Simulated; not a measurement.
# What r²SCAN and CCSD(T) cost for SnSi2H7F

SnSi2H7F (SMILES F[SiH]([SiH3])[SnH3]) has 11 atoms, and is taken here as neutral and with spin multiplicity 1. A run at the CCSD(T)/def2-SVP level (111 basis functions) needed 7.2 s, on 2 threads of an Intel Xeon 6975P-C (Granite Rapids). Every run below took under ten seconds.

Neighbour distances include: Sn–Si 2.59 Å, Si–Si 2.35 Å, Si–F 1.64 Å, Sn–H 1.72 Å. Single points, computed with an electronic-structure code. Settings: core potential. Each one ran with 2 threads of an Intel Xeon 6975P-C (Granite Rapids).

| Method | Basis | Energy (hartree) | Correlation energy (hartree) | Wall time | Notes |
| --- | --- | --- | --- | --- | --- |
| MP2 | def2-TZVPP (263 functions) | −895.67065 | −0.83584 | 5.1 s | 15 frozen orbitals |
| CCSD(T) | def2-SVP (111 functions) | −895.06310 | −0.57804 | 7.2 s | 15 frozen orbitals |

No ratio is drawn from the two times, since the runs differ in settings.

Another geometry was used too. Neighbour distances include: Sn–Si 2.54 Å, Si–Si 2.31 Å, Si–F 1.61 Å, Sn–H 1.67 to 1.68 Å. Single point, computed with an electronic-structure code. Settings: def2-SVP (111 functions); no search from other starts; core potential. r²SCAN-D4 took 1.3 s on 2 threads of an Intel Xeon 6975P-C (Granite Rapids). Result: energy −897.06524 hartree, HOMO–LUMO gap 5.40 eV.

The CCSD(T)/def2-SVP run was launched with `dft run input.yaml --threads 2 --pin off --max-ram 4350MiB --events-out events.jsonl --progress --plain --runs-dir runs`.

Times are wall-clock times, each measured once on a shared host, where other jobs can slow it. The program was a development build of December 2026, and later builds may differ in speed. Unless noted, its times include a search for a lower state from other starts. The results hold for the settings shown, and need not be converged.
